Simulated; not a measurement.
What r²SCAN and CCSD(T) cost for C2H11AlGe2

C2H11AlGe2 (SMILES [CH3][AlH][CH]([GeH3])[GeH3]) has 16 atoms, and is taken here as neutral and with spin multiplicity 1. A run at the CCSD(T)/def2-SVP level (165 basis functions) took 2.7 min, on 2 threads of an Intel Xeon at 2.5 GHz (Skylake/Cascade Lake). Every run below took under five minutes.

Neighbour distances include: Ge–C 1.96 Å, Al–C 1.95 to 1.96 Å, Ge–H 1.54 to 1.55 Å, Al–H 1.59 Å. Single points, computed with an electronic-structure code. Hardware for each run: 2 threads of an Intel Xeon at 2.5 GHz (Skylake/Cascade Lake).

Method   Basis                       Energy (hartree)  Correlation energy (hartree)  HOMO–LUMO gap (eV)  Dipole (D)  Wall time  Notes
PBE0     def2-SVPD (228 functions)   −4477.85989       –                             6.53                0.12        44 s       also forces
MP2      def2-TZVPP (354 functions)  −4475.79248       −0.97102                      –                   –           50 s       25 frozen orbitals
CCSD(T)  def2-SVP (165 functions)    −4475.03667       −0.91474                      –                   –           2.7 min    25 frozen orbitals

No ratio to PBE0/def2-SVPD is drawn for MP2/def2-TZVPP or CCSD(T)/def2-SVP, since the runs differ in settings.

Another geometry was used too. Neighbour distances include: Ge–C 1.97 Å, Al–C 1.98 to 1.99 Å, Ge–H 1.50 to 1.51 Å, Al–H 1.55 Å. Single point, run with an electronic-structure code. Settings: def2-SVP (165 functions); no search from other starts. r²SCAN-D4 took 8.4 s on 2 threads of an Intel Xeon at 2.5 GHz (Skylake/Cascade Lake). Result: energy −4478.50252 hartree, HOMO–LUMO gap 5.02 eV.

The CCSD(T)/def2-SVP run was launched with:
    dft run input.yaml --threads 2 --pin off --max-ram 5220MiB --events-out events.jsonl --progress --plain --runs-dir runs

Each time is the wall time of a single run on a host shared with other jobs, which makes it rough. The program was a development build of December 2026, and later builds may differ in speed. Unless noted, its times include a search for a lower state from other starts. Results belong to these settings; their convergence is not shown here.
